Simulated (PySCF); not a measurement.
# What r²SCAN and TPSSh cost for PbN2H4

PbN2H4 has 7 atoms, and is taken here as neutral and with spin multiplicity 1. A run at the TPSSh level (74 basis functions) needed 11 s in PySCF, on 2 threads of an AMD EPYC (Zen 3), building on an earlier run. Every run below took under a minute.

Neighbour distances: Pb–N 2.16 Å, N–H 1.02 Å. Single points with forces, computed with PySCF 2.14.0. Settings: Pb def2-SVP with ECP60, N def2-SVP, H def2-SVP (74 functions); density fitting; started from an earlier run. Each run used 2 threads of an AMD EPYC (Zen 3).

| Method | Energy (hartree) | HOMO–LUMO gap (eV) | Dipole (D) | Wall time |
| --- | --- | --- | --- | --- |
| r²SCAN | −304.72486 | 3.26 | 0.18 | 13 s |
| HF | −302.96049 | 10.54 | 1.03 | 2.4 s |
| TPSSh | −304.64103 | 3.78 | 0.26 | 11 s |
| ωB97X | −304.69797 | 8.94 | 0.57 | 9.3 s |

No ratio to r²SCAN is drawn for TPSSh or ωB97X, because of a start from an earlier run.

The TPSSh run was launched with `OMP_NUM_THREADS=2 python run.py`.

Each time is the wall time of a single run on a host shared with other jobs, which makes it rough. The results hold for the settings shown, and need not be converged.
